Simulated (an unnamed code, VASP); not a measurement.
# The cost of calculations on Mg3SnTe4

The system is a crystal of composition Mg3SnTe4. A relaxation of cell and atoms at the r²SCAN+rVV10 level (8 atoms, 4×4×4 k mesh) needed 41 min in VASP, with 1 MPI rank on an AMD EPYC (Zen 5).

Starting cell: 8 atoms, space group I-43m, edges of 6.480 Å, angles of 109.5°, 26.18 Å³ per atom. Relaxation of cell and atoms, computed with VASP 6.6.1. Settings: plane waves to 660 eV with PAW (Mg, Sn_d, Te); a 4×4×4 k mesh; no spin polarisation. r²SCAN+rVV10 took 41 min with 1 MPI rank on an AMD EPYC (Zen 5). Result: relaxed volume 27.06 Å³/atom, gap 0.06 eV.

The time of r²SCAN+rVV10 includes a first relaxation with PBE, which took 3.9 min.

Starting cell: 8 atoms, space group P1, edges of 6.354, 6.497 and 6.486 Å, angles of 110.5°, 108.6° and 109°, 25.86 Å³ per atom. Relaxation of cell and atoms, run with the unnamed code. Settings: plane waves to 420 eV with PAW; a 4×4×4 k mesh; no spin polarisation; PBEsol. Result: relaxed volume 27.36 Å³/atom, no gap.

Each step of the r²SCAN+rVV10 run was launched with `mpirun -np 1 vasp_std > vasp.out`.

Times are wall-clock times, each measured once on a shared host, where other jobs can slow it. The unnamed code was a development build of December 2026. Gaps are read on the k mesh, which can miss the band edges. The results hold for the settings shown, and need not be converged.
